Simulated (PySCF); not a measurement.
# How long does PBE0 take for C3H10O4P?

C3H10O4P (SMILES CO[P+](O)(OC)OC) has 18 atoms, and is taken here with a charge of +1 and with spin multiplicity 1. A TDDFT calculation at the PBE0/def2-SVPD level (256 basis functions) needed 60 s in PySCF, on 1 thread of an Arm Neoverse V1. Every run below took under five minutes.

Neighbour distances: P–O 1.55 to 1.57 Å, C–O 1.45 Å, O–H 0.97 Å, C–H 1.09 to 1.10 Å. TDDFT calculation with polarisability, run with PySCF 2.14.0 (with in-house routines). Settings: def2-SVPD (256 functions); density fitting. PBE0 (6 singlets) took 60 s on 1 thread of an Arm Neoverse V1. Result: lowest singlet excitation 8.44 eV, HOMO–LUMO gap 9.76 eV.

The geometry is the same as above. Single point, run with PySCF 2.14.0 (with in-house routines). Settings: def2-TZVP (314 functions); density fitting. ωB97X-D3(BJ) took 36 s on 1 thread of an Arm Neoverse V1. Result: energy −762.76443 hartree, HOMO–LUMO gap 14.49 eV.

Times are wall-clock times, each measured once on a shared host, where other jobs can slow it. The results hold for the settings shown, and need not be converged.
